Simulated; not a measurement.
# InSnH4O2Cl: results and run times by method

InSnH4O2Cl has 9 atoms, and is taken here as neutral and with spin multiplicity 1. A run at the CCSD(T)/def2-SVP level (118 basis functions) took 17 s, on 2 threads of an Intel Xeon 6975P-C (Granite Rapids).

Neighbour distances include: In–Sn 3.39 Å, Sn–Cl 2.44 Å, Sn–O 2.18 Å, In–O 2.20 Å. Single points, computed with an electronic-structure code. Settings: core potential. Hardware for each run: 2 threads of an Intel Xeon 6975P-C (Granite Rapids).
- PBE0 (def2-SVPD, 169 functions; also forces): 5.7 s; energy −1017.07305 hartree, HOMO–LUMO gap 6.10 eV, dipole 1.59 D
- MP2 (def2-TZVPP, 260 functions; 15 frozen orbitals): 7.8 s; energy −1015.63517 hartree, correlation energy −1.29342 hartree
- CCSD(T) (def2-SVP, 118 functions; 15 frozen orbitals): 17 s; energy −1014.74704 hartree, correlation energy −0.76840 hartree

No ratio to PBE0/def2-SVPD is drawn for MP2/def2-TZVPP or CCSD(T)/def2-SVP, since the runs differ in settings.

Another geometry was used too. Neighbour distances include: In–Sn 3.48 Å, Sn–Cl 2.33 Å, Sn–O 2.35 to 2.36 Å, In–O 2.17 to 2.18 Å. Single point, computed with an electronic-structure code. Settings: def2-SVP (118 functions); no search from other starts; core potential. r²SCAN-D4 took 1.5 s on 2 threads of an Intel Xeon 6975P-C (Granite Rapids). Result: energy −1017.39234 hartree, HOMO–LUMO gap 4.62 eV.

The CCSD(T)/def2-SVP run was launched with `dft run input.yaml --threads 2 --pin off --max-ram 4350MiB --events-out events.jsonl --progress --plain --runs-dir runs`.

Times are wall-clock times, each measured once on a host shared with other jobs, which makes it rough. The program was a development build of December 2026, and later builds may differ in speed. Unless noted, its times include a search for a lower state from other starts. The results hold for the settings shown, and need not be converged.
